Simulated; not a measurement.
# What PBE and HSE06 cost for Pb3SnO4

The system is a crystal of composition Pb3SnO4. A run at the HSE06 level (8 atoms, 4×2×4 k mesh) finished in 50 s, on one NVIDIA H100 GPU and 2 threads of an AMD EPYC 7R13 (Zen 3).

Cell: 8 atoms, space group Pmm2, edges of 3.926, 7.858 and 4.961 Å, angles of 90°, 19.13 Å³ per atom. Single points with forces, stress and bands on a path, run with an electronic-structure code. Settings: no spin polarisation.

| Method | Basis | k mesh | Gap (eV) | Pressure (GPa) | Largest force (eV/Å) | Wall time | Hardware | Notes |
| --- | --- | --- | --- | --- | --- | --- | --- | --- |
| PBE | PAW, 420 eV | 6×4×6 | 0.79 | 4.7 | 0.492 | 31 s | 2 threads, AMD EPYC 7R13 (Zen 3) |  |
| r²SCAN | PAW, 500 eV | 6×4×6 | 1.07 | 1.2 | 0.018 | 29 s | 2 threads, AMD EPYC 7R13 (Zen 3) |  |
| HSE06 | PAW, 420 eV | 4×2×4 | 1.39 | 0.7 | 0.247 | 50 s | 1 × NVIDIA H100 + 2 threads, AMD EPYC 7R13 (Zen 3) | also fields on a grid |
| PBE0 | PAW, 420 eV | 4×2×4 | 2.04 | 0.6 | 0.251 | 2.2 min | 1 × NVIDIA H100 + 2 threads, AMD EPYC 7R13 (Zen 3) |  |

No ratio to PBE is drawn for r²SCAN, HSE06 or PBE0, since the runs differ in hardware or settings.

Starting cell: 8 atoms, space group Pmm2, edges of 3.978, 7.962 and 4.934 Å, angles of 90°, 19.53 Å³ per atom. Relaxation of cell and atoms, computed with an electronic-structure code. Settings: plane waves to 500 eV with PAW; a 6×4×6 k mesh; no spin polarisation. r²SCAN+rVV10 took 3.4 min on 2 threads of an AMD EPYC 7R13 (Zen 3). Result: relaxed volume 19.13 Å³/atom, gap 1.03 eV.

The r²SCAN+rVV10 run was launched with `dft run input.yaml --threads 2 --pin off --max-ram 20275MiB --backend cpu --events-out ev --progress --plain --runs-dir out`.

Times are wall-clock times, each measured once on a host shared with other jobs, which makes it rough. Other jobs may have used the GPU too. The program was a development build of December 2026, and later builds may differ in speed. Gaps are read on the k mesh, which can miss the band edges. The results hold for the settings shown, and need not be converged.
